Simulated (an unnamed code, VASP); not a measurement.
# Timings for PtF: PBE and r²SCAN

The system is a crystal of composition PtF. A run at the r²SCAN level (6 atoms, 8×8×9 k mesh) needed 20 min in VASP, with 1 MPI rank on an AMD EPYC (Zen 4).

Starting cell: 2 atoms, space group P6/mmm, edges of 2.666, 2.666 and 4.665 Å, angles of 90°, 90° and 120°, 14.35 Å³ per atom. Relaxation of cell and atoms, run with the unnamed code. Settings: plane waves to 420 eV with PAW; a 6×6×4 k mesh; no spin polarisation; PBE. Result: relaxed volume 13.63 Å³/atom, no gap.

Another cell: 6 atoms, space group P6/mmm, edges of 4.655, 4.655 and 3.852 Å, angles of 90°, 90° and 60°, 12.05 Å³ per atom. Single point with forces and stress, computed with VASP 6.6.1. Settings: plane waves to 660 eV with PAW (F, Pt); an 8×8×9 k mesh; no spin polarisation. r²SCAN took 20 min with 1 MPI rank on an AMD EPYC (Zen 4). Result: no gap, pressure 20.6 GPa.

The time of r²SCAN includes a first step with PBE, which took 4.5 min.

Each step of the r²SCAN run was launched with `mpirun -np 1 vasp_std > vasp.out`.

Each time is the wall time of a single run on a host shared with other jobs, which makes it rough. The 6×6×4 mesh is coarse, and a denser one would cost more. The results hold for the settings shown, and need not be converged.
